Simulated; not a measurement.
# How long does CCSD(T) take for C6H14AlCl?

C6H14AlCl (SMILES C[CH](C)[Al]([Cl])[CH](C)C) has 22 atoms, and is taken here as neutral and with spin multiplicity 1. A run at the CCSD(T)/def2-TZVPP level (466 basis functions) took 29 s, on one NVIDIA H100 GPU and 4 threads of an AMD EPYC 7R13 (Zen 3). Every run below took under a minute.

Neighbour distances: Al–Cl 2.12 Å, Al–C 1.96 Å, C–C 1.53 Å, C–H 1.09 to 1.10 Å. Single points, computed with an electronic-structure code. Each one ran with one NVIDIA H100 GPU and 4 threads of an AMD EPYC 7R13 (Zen 3).

| Method | Basis | Energy (hartree) | Correlation energy (hartree) | HOMO–LUMO gap (eV) | Dipole (D) | Wall time | Notes |
| --- | --- | --- | --- | --- | --- | --- | --- |
| LDA | def2-TZVPP (466 functions) | −935.07776 | – | 3.98 | – | 2.9 s |  |
| revPBE-D4 | def2-TZVPP (466 functions) | −939.72186 | – | 4.26 | – | 2.8 s |  |
| B97M-V | def2-TZVPP (466 functions) | −939.71878 | – | 4.61 | – | 4.0 s |  |
| r²SCAN-D4 | def2-TZVPP (466 functions) | −939.68242 | – | 4.69 | 2.00 | 3.8 s | also forces |
| CAM-B3LYP-D4 | def2-TZVPP (466 functions) | −939.77712 | – | 8.40 | – | 5.5 s |  |
| HSE06-D4 | def2-TZVPP (466 functions) | −939.30935 | – | 5.37 | – | 3.8 s |  |
| PBE0-D4 | def2-TZVPP (466 functions) | −939.33959 | – | 6.14 | – | 3.7 s |  |
| B2PLYP | def2-TZVPP (466 functions) | −939.40498 | – | – | – | 5.5 s | 16 frozen orbitals |
| MP2 | def2-QZVPP (902 functions) | −938.40923 | −1.41784 | – | – | 8.5 s | 16 frozen orbitals |
| RPA@PBE | def2-TZVPP (466 functions) | −939.12536 | −2.24420 | – | – | 6.5 s | 16 frozen orbitals |
| CCSD(T) | def2-TZVPP (466 functions) | −938.43367 | −1.47295 | – | – | 29 s | 16 frozen orbitals |

No ratio to LDA/def2-TZVPP is drawn for the higher levels, because of different settings or a GPU on a shared host.

The CCSD(T)/def2-TZVPP run was launched with `dft run in.yaml --threads 4 --pin off --events-out ev --progress --plain --max-ram 66560MiB --backend cuda --devices 0, --max-vram 37GiB`.

Each time is the wall time of a single run on a host shared with other jobs, which makes it rough. Other jobs may have used the GPU too. The program was a development build of December 2026, and later builds may differ in speed. Unless noted, its times include a search for a lower state from other starts. The results hold for the settings shown, and need not be converged.
